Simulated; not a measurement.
# The cost of calculations on CHClGaSi

CHClGaSi (SMILES Cl[Si]1=[CH][Ga]1) has 5 atoms, and is taken here as neutral and with spin multiplicity 2. A run at the CCSD(T)/def2-SVP level (87 basis functions) took 19 s, on 1 thread of an Intel Xeon 6975P-C (Granite Rapids). Every run below took under a minute.

Neighbour distances include: Ga–Si 2.41 Å, Ga–C 1.96 Å, Si–Cl 2.08 Å, Si–C 1.77 Å. Single points, run with an electronic-structure code. Settings: unrestricted. Each run used 1 thread of an Intel Xeon 6975P-C (Granite Rapids).

| Method | Basis | Energy (hartree) | Correlation energy (hartree) | Wall time | Notes |
| --- | --- | --- | --- | --- | --- |
| MP2 | def2-TZVPP (177 functions) | −2710.77099 | −0.65318 | 20 s | 20 frozen orbitals |
| CCSD(T) | def2-SVP (87 functions) | −2710.14837 | −0.58682 | 19 s | 20 frozen orbitals |

No ratio is drawn from the two times, since the runs differ in settings.

The CCSD(T)/def2-SVP run was launched with `dft run input.yaml --threads 1 --pin off --max-ram 2610MiB --events-out events.jsonl --progress --plain --runs-dir runs`.

Each time is the wall time of a single run on a host shared with other jobs, which makes it rough. The times of the program are those of a development build of December 2026. Unless noted, its times include a search for a lower state from other starts. The results hold for the settings shown, and need not be converged.
